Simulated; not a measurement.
# HfGa15O24: results and run times by method

The system is a supercell of composition HfGa15O24 with a charge of −1 per cell. A run at the HSE06 level (40 atoms, 1×1×1 shifted k mesh) finished in 56 s, on 8 threads of an AMD EPYC 7R43 (Zen 3), building on an earlier run.

Cell: 40 atoms, edges of 5.399, 10.798 and 10.798 Å, angles of 55.9°, 10.06 Å³ per atom. Single points with forces, computed with an electronic-structure code. Settings: a 1×1×1 shifted k mesh; no spin polarisation. Hardware for each run: 8 threads of an AMD EPYC 7R43 (Zen 3).
- PBE (plane waves to 550 eV with PAW (an earlier set)): 7.5 s; gap 1.72 eV, largest force 0.013 eV/Å
- r²SCAN (plane waves to 500 eV with PAW (an earlier set)): 9.4 s; gap 1.68 eV, largest force 0.077 eV/Å
- HSE06 (plane waves to 420 eV with PAW (an earlier set); started from an earlier run; also populations and analysis of states): 56 s; gap 2.20 eV, largest force 0.121 eV/Å

No ratio to PBE is drawn for r²SCAN or HSE06, since the runs differ in settings. At one k point in this cell, the results of HSE06 may be off.

The HSE06 run was launched with `dft run input.yaml --threads 8 --pin off --max-ram 18841MiB --backend cpu --events-out ev --progress --plain --runs-dir out`.

Times are wall-clock times, each measured once on a shared host, where other jobs can slow it. The program was a development build of December 2026, and later builds may differ in speed. Gaps lie between the cell's highest filled and lowest empty level on the k mesh. The 1×1×1 mesh is coarse, and a denser one would cost more. The results hold for the settings shown, and need not be converged.
